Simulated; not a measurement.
# What PBE and CCSD(T) cost for CH3AlOSi

CH3AlOSi has 7 atoms, and is taken here as neutral and with spin multiplicity 1. A run at the CCSD(T)/def2-TZVPP level (188 basis functions) took 43 s, on 2 threads of an Arm Neoverse V1. Every run below took under a minute.

Neighbour distances include: Al–O 1.70 Å, Si–C 1.64 Å, Al–C 1.90 Å, Si–H 1.48 Å. Single points, run with an electronic-structure code. Settings: def2-TZVPP (188 functions). Each one ran with 2 threads of an Arm Neoverse V1.
- PBE-D4: 2.3 s; energy −646.63718 hartree
- r²SCAN-D4: 4.4 s; energy −646.93445 hartree
- B3LYP-D4: 2.6 s; energy −647.10295 hartree
- PBE0-D4: 2.8 s; energy −646.67837 hartree, HOMO–LUMO gap 4.06 eV
- ωB97M-V: 10 s; energy −646.96890 hartree
- CCSD(T) (12 frozen orbitals): 43 s; energy −645.95809 hartree, correlation energy −0.64949 hartree

At the same numerical settings on the same kind of machine, r²SCAN-D4 took about 1.9 times as long as PBE-D4, ωB97M-V about 4.3 times and CCSD(T) about 18 times.

The CCSD(T) run was launched with `dft run in.yaml --threads 2 --pin off --events-out ev --progress --plain --max-ram 4352MiB`.

Times are wall-clock times, each measured once on a host shared with other jobs, which makes it rough. The program was a development build of December 2026, and later builds may differ in speed. Unless noted, its times include a search for a lower state from other starts. Results belong to these settings; their convergence is not shown here.
